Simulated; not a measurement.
# What PBE and HSE06 cost for Si41H26O8

The system is a slab of composition Si41H26O8. A run at the HSE06-D3(BJ) level (75 atoms, 1×1×1 k mesh) took 3.0 min, on 8 threads of an Intel Xeon at 2.5 GHz (Skylake/Cascade Lake). Every run below took under five minutes.

Cell: 75 atoms, edges of 10.862, 10.862 and 24.070 Å, angles of 90°. Single points, run with an electronic-structure code. Settings: a 1×1×1 k mesh; no spin polarisation.

| Method | Basis | Gap (eV) | Largest force (eV/Å) | Wall time | Hardware | Notes |
| --- | --- | --- | --- | --- | --- | --- |
| LDA | PAW, 420 eV | 1.20 | 0.680 | 19 s | 8 threads, Intel Xeon at 2.5 GHz (Skylake/Cascade Lake) | also forces |
| PBE | PAW, 420 eV | 1.34 | 0.307 | 20 s | 8 threads, Intel Xeon at 2.5 GHz (Skylake/Cascade Lake) | also forces |
| r²SCAN | PAW, 500 eV | 1.59 | 0.484 | 78 s | 8 threads, Intel Xeon at 2.5 GHz (Skylake/Cascade Lake) | also forces |
| HSE06-D3(BJ) | PAW, 420 eV | 2.08 | – | 3.0 min | 8 threads, Intel Xeon at 2.5 GHz (Skylake/Cascade Lake) |  |
| HSE06-D3(BJ) | PAW, 420 eV | 2.08 | – | 11 s | 1 × NVIDIA H100 + 4 threads, AMD EPYC 7R13 (Zen 3) |  |

No ratio to PBE is drawn for r²SCAN, HSE06-D3(BJ) (CPU) or HSE06-D3(BJ) (GPU), since the runs differ in hardware or settings. From PBE to HSE06-D3(BJ) (CPU) the gap goes from 1.34 to 2.08 eV.

The HSE06-D3(BJ) (CPU) run was launched with `dft run input.yaml --threads 8 --pin off --max-ram 15360MiB --backend cpu --events-out ev --progress --plain --runs-dir out`.

Times are wall-clock times, each measured once on a shared host, where other jobs can slow it. Other jobs may have used the GPU too. The program was a development build of December 2026, and later builds may differ in speed. Gaps lie between the cell's highest filled and lowest empty level on the k mesh. The results hold for the settings shown, and need not be converged.
